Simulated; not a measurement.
# How long does r²SCAN take for C3H8Al?

C3H8Al (SMILES CC[CH2][AlH]) has 12 atoms, and is taken here as neutral and with spin multiplicity 2. A run at the r²SCAN-D4/def2-SVP level (100 basis functions) finished in 7.8 s, on 2 threads of an AMD EPYC (Zen 3).

Neighbour distances: Al–C 2.03 Å, C–C 1.52 to 1.53 Å, Al–H 1.59 Å, C–H 1.09 to 1.10 Å. Single points, computed with an electronic-structure code. Settings: unrestricted. Each one ran with 2 threads of an AMD EPYC (Zen 3).
- r²SCAN-D4 (def2-SVP, 100 functions; no search from other starts): 7.8 s; energy −361.23671 hartree
- HF (STO-3G, 32 functions): 1.1 s; energy −355.82898 hartree

No ratio is drawn from the two times, since the runs differ in settings.

The r²SCAN-D4/def2-SVP run was launched with `dft run input.yaml --threads 2 --pin off --max-ram 4350MiB --events-out events.jsonl --progress --plain --runs-dir runs`.

Each time is the wall time of a single run on a shared host, where other jobs can slow it. The times of the program are those of a development build of December 2026. Unless noted, its times include a search for a lower state from other starts. Results belong to these settings; their convergence is not shown here.
